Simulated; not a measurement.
# InSi2H3I: results and run times by method

InSi2H3I has 7 atoms, and is taken here as neutral and with spin multiplicity 2. A run at the CCSD(T)/def2-SVP level (103 basis functions) needed 1.7 min, on 2 threads of an AMD EPYC (Zen 3).

Neighbour distances include: In–I 3.29 Å, Si–I 2.68 Å, In–Si 2.87 Å, Si–Si 2.33 Å. Single points, computed with an electronic-structure code. Settings: unrestricted; core potential. Each one ran with 2 threads of an AMD EPYC (Zen 3).

| Method | Basis | Energy (hartree) | Correlation energy (hartree) | Dipole (D) | Wall time | Notes |
| --- | --- | --- | --- | --- | --- | --- |
| PBE0 | def2-TZVPD (228 functions) | −1068.43572 | – | 3.19 | 73 s | also forces |
| MP2 | def2-TZVPP (226 functions) | −1066.51280 | −0.99034 | – | 82 s | 18 frozen orbitals |
| CCSD(T) | def2-SVP (103 functions) | −1065.73521 | −0.42871 | – | 1.7 min | 18 frozen orbitals |

No ratio to PBE0/def2-TZVPD is drawn for MP2/def2-TZVPP or CCSD(T)/def2-SVP, since the runs differ in settings.

The CCSD(T)/def2-SVP run was launched with `dft run input.yaml --threads 2 --pin off --max-ram 4350MiB --events-out events.jsonl --progress --plain --runs-dir runs`.

Times are wall-clock times, each measured once on a host shared with other jobs, which makes it rough. The program was a development build of December 2026, and later builds may differ in speed. Unless noted, its times include a search for a lower state from other starts. The results hold for the settings shown, and need not be converged.
